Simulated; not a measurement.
# How long does r²SCAN take for C4H7GaS?

C4H7GaS (SMILES C#[C][Ga]([CH3])[CH2]S) has 13 atoms, and is taken here as neutral and with spin multiplicity 1. A run at the r²SCAN-D4/def2-SVP level (141 basis functions) took 6.3 s, on 2 threads of an AMD EPYC (Zen 3).

Neighbour distances include: Ga–C 1.98 to 2.06 Å, C–S 1.83 Å, C–C 1.21 Å, S–H 1.34 Å. Single points, run with an electronic-structure code. Each one ran with 2 threads of an AMD EPYC (Zen 3).

| Method | Basis | Energy (hartree) | HOMO–LUMO gap (eV) | Wall time | Notes |
| --- | --- | --- | --- | --- | --- |
| r²SCAN-D4 | def2-SVP (141 functions) | −2478.99307 | 3.15 | 6.3 s | no search from other starts |
| HF | STO-3G (54 functions) | −2447.66011 | – | 2.5 s |  |

No ratio is drawn from the two times, since the runs differ in settings.

The r²SCAN-D4/def2-SVP run was launched with `dft run input.yaml --threads 2 --pin off --max-ram 5220MiB --events-out events.jsonl --progress --plain --runs-dir runs`.

Each time is the wall time of a single run on a shared host, where other jobs can slow it. The times of the program are those of a development build of December 2026. Unless noted, its times include a search for a lower state from other starts. Results belong to these settings; their convergence is not shown here.
